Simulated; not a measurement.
# CH5AlSiSn at 2 levels of theory: results, times and hardware

CH5AlSiSn has 9 atoms, and is taken here as neutral and with spin multiplicity 1. A run at the r²SCAN-D4/def2-SVP level (101 basis functions) needed 2.4 s, on 2 threads of an Arm Neoverse V1. Every run below took under ten seconds.

Neighbour distances include: Sn–Si 2.53 Å, Al–Sn 2.67 Å, Al–Si 2.76 Å, Si–C 1.90 Å. Single points, computed with an electronic-structure code. Each run used 2 threads of an Arm Neoverse V1.
- r²SCAN-D4 (def2-SVP, 101 functions; no search from other starts; core potential): 2.4 s; energy −787.09375 hartree
- HF (STO-3G, 55 functions): 0.64 s; energy −6528.09682 hartree

No ratio is drawn from the two times, since the runs differ in settings.

The r²SCAN-D4/def2-SVP run was launched with `dft run input.yaml --threads 2 --pin off --max-ram 4350MiB --events-out events.jsonl --progress --plain --runs-dir runs`.

Times are wall-clock times, each measured once on a shared host, where other jobs can slow it. The program was a development build of December 2026, and later builds may differ in speed. Unless noted, its times include a search for a lower state from other starts. Results belong to these settings; their convergence is not shown here.
